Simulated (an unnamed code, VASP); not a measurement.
# Ba2PN3: PBEsol and r²SCAN

The system is a crystal of composition Ba2PN3. A relaxation of cell and atoms at the r²SCAN+rVV10 level (6 atoms, 8×8×8 k mesh) needed 5.5 min in the unnamed code, on 2 threads of an Arm Neoverse V2.

Starting cell: 6 atoms, space group Imm2, edges of 6.783 Å, angles of 151.9°, 54.4° and 134.4°, 17.39 Å³ per atom. Relaxation of cell and atoms, computed with the unnamed code. Further output: fields on a grid. Settings: plane waves to 500 eV with PAW; an 8×8×8 k mesh; no spin polarisation. r²SCAN+rVV10 took 5.5 min on 2 threads of an Arm Neoverse V2. Result: relaxed volume 17.58 Å³/atom, gap 0.06 eV.

The cell is the same as at the start above. Single point with forces and stress, run with VASP 6.6.1. Settings: plane waves to 600 eV with PAW (Ba_sv, N, P); a 6×6×6 k mesh; no spin polarisation; PBEsol. Result: no gap, pressure 1.9 GPa, largest force 0.237 eV/Å.

The r²SCAN+rVV10 run was launched with `dft run input.yaml --threads 2 --pin off --max-ram 2211MiB --backend cpu --events-out ev --progress --plain --runs-dir out`.

Each time is the wall time of a single run on a shared host, where other jobs can slow it. The times of the unnamed code are those of a development build of December 2026. Gaps are read on the k mesh, which can miss the band edges. The results hold for the settings shown, and need not be converged.
